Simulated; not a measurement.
C3H6OSi: results and run times by method

C3H6OSi (SMILES C#C[SiH](C)O) has 11 atoms, and is taken here as neutral and with spin multiplicity 1. A run at the CCSD(T)/def2-TZVPP level (250 basis functions) took 1.9 min, on 4 threads of an Arm Neoverse V2. Every run below took under five minutes.

Neighbour distances include: Si–O 1.65 Å, Si–C 1.83 to 1.86 Å, C–C 1.21 Å, Si–H 1.48 Å. Single points, computed with an electronic-structure code. Each run used 4 threads of an Arm Neoverse V2.

Method     Basis                       Energy (hartree)  Correlation energy (hartree)  HOMO–LUMO gap (eV)  Dipole (D)  Wall time  Notes
BLYP-D4    def2-TZVPP (250 functions)  −482.68665        –                             5.67                –           1.8 s
revPBE-D4  def2-TZVPP (250 functions)  −482.63806        –                             5.72                –           1.6 s
B97M-V     def2-TZVPP (250 functions)  −482.64557        –                             6.23                –           7.5 s
r²SCAN-D4  def2-TZVPP (250 functions)  −482.60334        –                             6.22                1.79        3.9 s      also forces
HSE06-D4   def2-TZVPP (250 functions)  −482.37376        –                             7.09                –           2.5 s
PBE0-D4    def2-TZVPP (250 functions)  −482.39124        –                             7.87                –           2.2 s
ωB97X-V    def2-TZVPP (250 functions)  −482.63031        –                             12.38               –           6.5 s
PBE-QIDH   def2-TZVPP (250 functions)  −482.27524        –                             –                   –           4.5 s      9 frozen orbitals
MP2        def2-QZVPP (478 functions)  −481.91347        −0.89694                      –                   –           19 s       9 frozen orbitals
RPA@PBE    def2-TZVPP (250 functions)  −482.31018        −1.36497                      –                   –           4.3 s      9 frozen orbitals
CCSD(T)    def2-TZVPP (250 functions)  −481.90766        −0.90911                      –                   –           1.9 min    9 frozen orbitals

With matching settings and hardware, PBE-QIDH/def2-TZVPP took about 2.5 times as long as BLYP-D4/def2-TZVPP, RPA@PBE/def2-TZVPP about 2.4 times and CCSD(T)/def2-TZVPP about 65 times. No ratio to BLYP-D4/def2-TZVPP is drawn for r²SCAN-D4/def2-TZVPP or MP2/def2-QZVPP, since the runs differ in settings.

The CCSD(T)/def2-TZVPP run was launched with:
    dft run in.yaml --threads 4 --pin off --events-out ev --progress --plain --max-ram 10444MiB

Times are wall-clock times, each measured once on a host shared with other jobs, which makes it rough. The program was a development build of December 2026, and later builds may differ in speed. Unless noted, its times include a search for a lower state from other starts. The results hold for the settings shown, and need not be converged.
